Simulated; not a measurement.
# TiAl31N32: results and run times by method

The system is a supercell of composition TiAl31N32 with a charge of +1 per cell. A run at the HSE06 level (64 atoms, 1×1×1 shifted k mesh) needed 1.7 min, on 7 threads of an Arm Neoverse V2.

Cell: 64 atoms, edges of 8.755 Å, angles of 90°, 10.49 Å³ per atom. Single points with forces, populations and analysis of states, computed with an electronic-structure code. Settings: a 1×1×1 shifted k mesh; symmetry off.

| Method | Basis | Gap (eV) | Largest force (eV/Å) | Wall time | Hardware | Notes |
| --- | --- | --- | --- | --- | --- | --- |
| r²SCAN | PAW, 500 eV | 4.06 | 0.188 | 18 s | 7 threads, Arm Neoverse V2 | no spin polarisation |
| r²SCAN | PAW, 500 eV | 4.07 | 0.201 | 5.2 s | 1 × NVIDIA GB200 + 8 threads, Arm Neoverse V2 | spin-polarised |
| HSE06 | PAW, 420 eV | 5.10 | 0.056 | 1.7 min | 7 threads, Arm Neoverse V2 | no spin polarisation |

No ratio to r²SCAN (CPU) is drawn for HSE06, since the runs differ in settings.

The HSE06 run was launched with `dft run in.yaml --threads 7 --pin off --max-ram 13300MiB --runs-dir r --events-out ev --progress --plain`.

Each time is the wall time of a single run on a host shared with other jobs, which makes it rough. Other jobs may have used the GPU too. The program was a development build of December 2026, and later builds may differ in speed. With spin, its times can include a search for a lower state. Gaps lie between the cell's highest filled and lowest empty level on the k mesh. The 1×1×1 mesh is coarse, and a denser one would cost more. Some runs may not have reached the lowest state. Results belong to these settings; their convergence is not shown here.
